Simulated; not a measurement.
# Si47H50: results and run times by method

Si47H50 has 97 atoms, and is taken here as neutral and with spin multiplicity 1. A run at the PBE0-D4/def2-SVP level (1096 basis functions) finished in 19 s, on one NVIDIA H100 GPU and 11 threads of an AMD EPYC 7R13 (Zen 3), building on an earlier run.

Neighbour distances: Si–Si 2.35 to 2.36 Å, Si–H 1.49 to 1.50 Å. Single points, computed with an electronic-structure code. Settings: no search from other starts; density fitting. Each one ran with one NVIDIA H100 GPU and 11 threads of an AMD EPYC 7R13 (Zen 3).

| Method | Basis | Energy (hartree) | HOMO–LUMO gap (eV) | Dipole (D) | Wall time | Notes |
| --- | --- | --- | --- | --- | --- | --- |
| LDA | def2-SVP (1096 functions) | −13578.34580 | 3.16 | 0.06 | 8.5 s | started from an earlier run; also forces |
| PBE-D4 | def2-SVP (1096 functions) | −13626.12536 | 3.25 | – | 7.0 s | started from an earlier run |
| r²SCAN-D4 | def2-SVP (1096 functions) | −13631.80445 | 3.54 | – | 8.5 s | started from an earlier run |
| HF | 6-31G (711 functions) | −13607.19464 | 9.64 | – | 7.0 s |  |
| B3LYP-D4 | 6-31G (711 functions) | −13636.46673 | 4.96 | – | 8.5 s |  |
| PBE0-D4 | def2-SVP (1096 functions) | −13627.50585 | 4.74 | 0.09 | 19 s | started from an earlier run; also forces |

No ratio to PBE-D4/def2-SVP is drawn for r²SCAN-D4/def2-SVP, B3LYP-D4/6-31G or PBE0-D4/def2-SVP, because of different settings or a start from an earlier run.

The PBE0-D4/def2-SVP run was launched with `dft run in.yaml --threads 11 --pin off --events-out ev --progress --plain --max-ram 166912MiB --backend cuda --devices 0, --max-vram 75GiB`.

Times are wall-clock times, each measured once on a host shared with other jobs, which makes it rough. The times of the program are those of a development build of December 2026. Results belong to these settings; their convergence is not shown here.
